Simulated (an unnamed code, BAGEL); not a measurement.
# Timings for C3HF2: HF and PBE0

C3HF2 (SMILES [CH]=C=C(F)F) has 6 atoms, and is taken here as neutral and with spin multiplicity 4, which need not be its ground state. A run at the PBE0/def2-TZVPD level (200 basis functions) took 13 s in the unnamed code, on 1 thread of an Intel Xeon 6975P-C (Granite Rapids). Every run below took under a minute.

Neighbour distances: C–F 1.33 Å, C–C 1.23 to 1.36 Å, C–H 1.07 Å. Single point, run with the unnamed code. Settings: def2-TZVPD (200 functions); unrestricted. PBE0 took 13 s on 1 thread of an Intel Xeon 6975P-C (Granite Rapids). Result: energy −314.09453 hartree.

Another geometry was used too. Neighbour distances: C–F 1.33 Å, C–C 1.22 to 1.35 Å, C–H 1.05 Å. Single point, computed with BAGEL 1.2.2. Settings: 6-311+G** (116 functions); unrestricted; density fitting with qzvpp-jkfit. HF took 3.9 s on 1 thread of an Arm Neoverse V1. Result: energy −312.86533 hartree, dipole 2.25 D.

The PBE0/def2-TZVPD run was launched with `dft run input.yaml --threads 1 --pin off --max-ram 2610MiB --events-out events.jsonl --progress --plain --runs-dir runs`.

Each time is the wall time of a single run on a host shared with other jobs, which makes it rough. The unnamed code was a development build of December 2026, and later builds may differ in speed. Unless noted, its times include a search for a lower state from other starts. The results hold for the settings shown, and need not be converged.
